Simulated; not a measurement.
# LaAu2Sn at 2 levels of theory: results, times and hardware

The system is a crystal of composition LaAu2Sn. A relaxation of cell and atoms at the r²SCAN level (4 atoms, 12×12×12 k mesh) finished in 2.0 min, on 1 thread of an Arm Neoverse V2. Every run below took under five minutes.

Starting cell: 4 atoms, space group Fm-3m, edges of 5.104 Å, angles of 60°, 23.51 Å³ per atom. Relaxations of cell and atoms, computed with an electronic-structure code. Settings: a 12×12×12 k mesh; no spin polarisation.

| Method | Basis | Relaxed volume (Å³/atom) | Gap (eV) | Wall time | Hardware |
| --- | --- | --- | --- | --- | --- |
| PBE | PAW, 420 eV | 24.02 | none | 61 s | 1 thread, Arm Neoverse V1 |
| r²SCAN | PAW, 500 eV | 23.57 | none | 2.0 min | 1 thread, Arm Neoverse V2 |

No cost ratio is given, since the runs differ in hardware and settings.

The r²SCAN run was launched with `dft run input.yaml --threads 1 --pin off --max-ram 2560MiB --backend cpu --events-out ev --progress --plain --runs-dir out`.

Times are wall-clock times, each measured once on a host shared with other jobs, which makes it rough. The times of the program are those of a development build of December 2026. The results hold for the settings shown, and need not be converged.
